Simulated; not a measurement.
# What PBE and r²SCAN cost for SrH4O3

The system is a periodic cell of composition SrH4O3. A run at the r²SCAN level (16 atoms, 6×4×3 k mesh) finished in 1.7 min, on 1 thread of an Arm Neoverse V1. Every run below took under five minutes.

Cell: 16 atoms, space group P1, edges of 3.937, 5.680 and 7.576 Å, angles of 90.3°, 92.5° and 93.9°, 10.56 Å³ per atom. Single points with forces, stress, populations and field gradients, run with an electronic-structure code. Settings: a 6×4×3 k mesh; no spin polarisation. Each run used 1 thread of an Arm Neoverse V1.
- PBE (plane waves to 420 eV with PAW): 54 s; gap 4.40 eV, pressure −0.3 GPa, largest force 0.198 eV/Å
- r²SCAN (plane waves to 500 eV with PAW; also fields on a grid): 1.7 min; gap 4.88 eV, pressure −2.9 GPa, largest force 0.641 eV/Å

No ratio is drawn from the two times, since the runs differ in settings.

The r²SCAN run was launched with `dft run input.yaml --threads 1 --pin off --max-ram 2560MiB --backend cpu --events-out ev --progress --plain --runs-dir out`.

Each time is the wall time of a single run on a shared host, where other jobs can slow it. The program was a development build of December 2026, and later builds may differ in speed. Gaps are read on the k mesh, which can miss the band edges. The results hold for the settings shown, and need not be converged.
